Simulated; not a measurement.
# What PBE and r²SCAN cost for Na2TlSb

The system is a crystal of composition Na2TlSb. A relaxation of cell and atoms at the r²SCAN level (4 atoms, 8×8×8 k mesh) needed 34 s, on 1 thread of an Arm Neoverse V1. Every run below took under a minute.

Starting cell: 4 atoms, space group Fm-3m, edges of 5.325 Å, angles of 60°, 26.70 Å³ per atom. Relaxations of cell and atoms, run with an electronic-structure code. Settings: an 8×8×8 k mesh; no spin polarisation.
- PBE (plane waves to 420 eV with PAW): 8.8 s on 1 thread of an Intel Xeon 6975P-C (Granite Rapids); relaxed volume 27.67 Å³/atom, gap 0.43 eV
- r²SCAN (plane waves to 500 eV with PAW): 34 s on 1 thread of an Arm Neoverse V1; relaxed volume 26.80 Å³/atom, gap 0.78 eV

No cost ratio is given, since the runs differ in hardware and settings.

The r²SCAN run was launched with `dft run input.yaml --threads 1 --pin off --max-ram 2560MiB --backend cpu --events-out ev --progress --plain --runs-dir out`.

Each time is the wall time of a single run on a host shared with other jobs, which makes it rough. The times of the program are those of a development build of December 2026. Gaps are read on the k mesh, which can miss the band edges. Results belong to these settings; their convergence is not shown here.
